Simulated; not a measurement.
# PdI2: results and run times by method

PdI2 has 3 atoms, and is taken here as neutral and with spin multiplicity 3, which need not be its ground state. A run at the RPA@PBE/def2-TZVP level (140 basis functions) finished in 9.0 s, on 4 threads of an Arm Neoverse N1, building on an earlier run. Every run below took under five minutes.

Neighbour distances: Pd–I 2.48 Å. Single points, computed with an electronic-structure code. Settings: unrestricted; no search from other starts. Each run used 4 threads of an Arm Neoverse N1.

| Method | Basis | Energy (hartree) | Correlation energy (hartree) | Wall time | Notes |
| --- | --- | --- | --- | --- | --- |
| PBE-D4 | def2-TZVP (140 functions) | −723.39497 | – | 3.6 s | core potential; started from an earlier run |
| revPBE-D4 | def2-TZVP (140 functions) | −723.54341 | – | 4.0 s | core potential; started from an earlier run |
| r²SCAN-D4 | def2-TZVP (140 functions) | −723.66905 | – | 10 s | core potential; started from an earlier run |
| HF | STO-3G (81 functions) | −18590.92870 | – | 8.5 s |  |
| HSE06-D4 | def2-TZVP (140 functions) | −723.39478 | – | 11 s | core potential; started from an earlier run |
| PBE0-D4 | def2-TZVP (140 functions) | −723.39782 | – | 12 s | core potential; started from an earlier run |
| ωB97M-V | def2-TZVP (140 functions) | −723.24982 | – | 94 s | core potential; started from an earlier run |
| MP2 | def2-TZVP (140 functions) | −721.85494 | −1.43620 | 4.1 min | 8 frozen orbitals; core potential; started from an earlier run |
| RPA@PBE | def2-TZVP (140 functions) | −722.23168 | −1.90062 | 9.0 s | 8 frozen orbitals; core potential; started from an earlier run |

No ratio to PBE-D4/def2-TZVP is drawn for the higher levels, because of a start from an earlier run.

The RPA@PBE/def2-TZVP run was launched with `dft run in.yaml --threads 4 --pin off --events-out ev --progress --plain --max-ram 3916MiB`.

Times are wall-clock times, each measured once on a shared host, where other jobs can slow it. The program was a development build of December 2026, and later builds may differ in speed. Results belong to these settings; their convergence is not shown here.
